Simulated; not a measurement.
# What SVWN5 and r²SCAN cost for CH6FNOSi

CH6FNOSi (SMILES CN[SiH](O)F) has 11 atoms, and is taken here as neutral and with spin multiplicity 3, which need not be its ground state. A run at the r²SCAN-D4/def2-SVP level (104 basis functions) needed 11 s, on 2 threads of an AMD EPYC (Zen 3). Every run below took under a minute.

Neighbour distances include: Si–F 1.61 Å, Si–O 1.61 Å, Si–N 1.71 Å, C–N 1.45 Å. Single point, computed with an electronic-structure code. Settings: def2-SVP (104 functions); unrestricted; no search from other starts. r²SCAN-D4 took 11 s on 2 threads of an AMD EPYC (Zen 3). Result: energy −560.45568 hartree.

Another geometry was used too. Neighbour distances include: Si–F 1.60 Å, Si–O 1.63 Å, Si–N 1.70 Å, C–N 1.45 Å. Single point with forces, computed with an electronic-structure code. Settings: aug-cc-pVDZ (173 functions); unrestricted. SVWN5 took 13 s on 4 threads of an Arm Neoverse V2. Result: energy −557.81559 hartree, dipole 2.67 D.

The r²SCAN-D4/def2-SVP run was launched with `dft run input.yaml --threads 2 --pin off --max-ram 4350MiB --events-out events.jsonl --progress --plain --runs-dir runs`.

Each time is the wall time of a single run on a host shared with other jobs, which makes it rough. The times of the program are those of a development build of December 2026. Unless noted, its times include a search for a lower state from other starts. Results belong to these settings; their convergence is not shown here.
